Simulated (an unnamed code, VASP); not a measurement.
# The cost of calculations on Rb8Cl8

The system is a slab of composition Rb8Cl8. A run at the HSE06 level (16 atoms, 4×4×1 k mesh) needed 12 s in the unnamed code, on one NVIDIA GB200 GPU and 8 threads of an Arm Neoverse V2.

Cell: 16 atoms, edges of 4.629, 4.629 and 35.913 Å, angles of 90°. Single point with forces, populations and analysis of states, computed with the unnamed code. Settings: plane waves to 420 eV with PAW; a 4×4×1 k mesh; no spin polarisation. HSE06 took 12 s on one NVIDIA GB200 GPU and 8 threads of an Arm Neoverse V2. Result: gap 6.08 eV, largest force 0.076 eV/Å.

The cell is the same as above. Single point with forces, stress and fields on a grid, computed with VASP 6.6.1. Settings: plane waves to 520 eV with PAW (Cl, Rb_sv); a 6×6×1 k mesh; no spin polarisation; PBEsol. Result: gap 4.78 eV, largest force 0.010 eV/Å.

The HSE06 run was launched with `dft run in.yaml --threads 8 --pin off --max-ram 118750MiB --runs-dir r --events-out ev --progress --plain --backend cuda --devices 0, --max-vram 170GiB`.

Times are wall-clock times, each measured once on a host shared with other jobs, which makes it rough. Other jobs may have used the GPU too. The unnamed code was a development build of December 2026, and later builds may differ in speed. Gaps lie between the cell's highest filled and lowest empty level on the k mesh. The results hold for the settings shown, and need not be converged.
